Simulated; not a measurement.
# How long does HSE06 take for W23GaS48?

The system is a supercell of composition W23GaS48. A run at the HSE06 level (72 atoms, 1×1×1 shifted k mesh) needed 75 s, on one NVIDIA H100 GPU and 4 threads of an AMD EPYC 7R13 (Zen 3), building on an earlier run. Every run below took under five minutes.

Cell: 72 atoms, edges of 10.833, 10.833 and 12.165 Å, angles of 90°, 90° and 120°, 17.17 Å³ per atom. Single points with forces, run with an electronic-structure code. Settings: spin-polarised; total moment held. Hardware for each run: one NVIDIA H100 GPU and 4 threads of an AMD EPYC 7R13 (Zen 3).

| Method | Basis | k mesh | Gap (eV) | Largest force (eV/Å) | Net moment (μB) | Wall time | Notes |
| --- | --- | --- | --- | --- | --- | --- | --- |
| PBE | PAW (an earlier set), 420 eV | 2×2×2 shifted | 0.12 | 0.178 | 1.00 | 29 s | started from an earlier run; also populations, field gradients and analysis of states |
| r²SCAN | PAW (an earlier set), 500 eV | 2×2×2 shifted | 0.33 | 0.344 | 1.00 | 26 s |  |
| HSE06 | PAW (an earlier set), 420 eV | 1×1×1 shifted | – | 0.534 | – | 75 s | started from an earlier run; also populations, field gradients and analysis of states |

No ratio to PBE is drawn for r²SCAN or HSE06, since the runs differ in settings. At one k point in this cell, the results of HSE06 may be off.

Times are wall-clock times, each measured once on a shared host, where other jobs can slow it. Other jobs may have used the GPU too. The times of the program are those of a development build of December 2026. With spin, its times can include a search for a lower state. Gaps lie between the cell's highest filled and lowest empty level on the k mesh. Some runs may not have reached the lowest state. Results belong to these settings; their convergence is not shown here.
